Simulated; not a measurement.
How long does r²SCAN take for K2SnO2?

The system is a crystal of composition K2SnO2. A run at the r²SCAN level (10 atoms, 8×4×6 k mesh) took 79 s, on 1 thread of an Arm Neoverse V2. Every run below took under five minutes.

Cell: 10 atoms, space group Pmmn, edges of 3.219, 10.903 and 5.977 Å, angles of 90°, 20.98 Å³ per atom. Single points with forces and stress, run with an electronic-structure code. Settings: an 8×4×6 k mesh; no spin polarisation. Each run used 1 thread of an Arm Neoverse V2.

Method  Basis        Gap (eV)  Pressure (GPa)  Largest force (eV/Å)  Wall time  Notes
PBE     PAW, 420 eV  1.39      0.0             0.004                 4.8 min    also bands on a path, DOS, Bader charges, populations and fields on a grid
r²SCAN  PAW, 500 eV  1.73      −2.4            0.295                 79 s

No cost ratio is given, since the runs differ in settings.

The r²SCAN run was launched with:
    dft run input.yaml --threads 1 --pin off --max-ram 2560MiB --backend cpu --events-out ev --progress --plain --runs-dir out

Each time is the wall time of a single run on a host shared with other jobs, which makes it rough. The program was a development build of December 2026, and later builds may differ in speed. Gaps are read on the k mesh, which can miss the band edges. The results hold for the settings shown, and need not be converged.
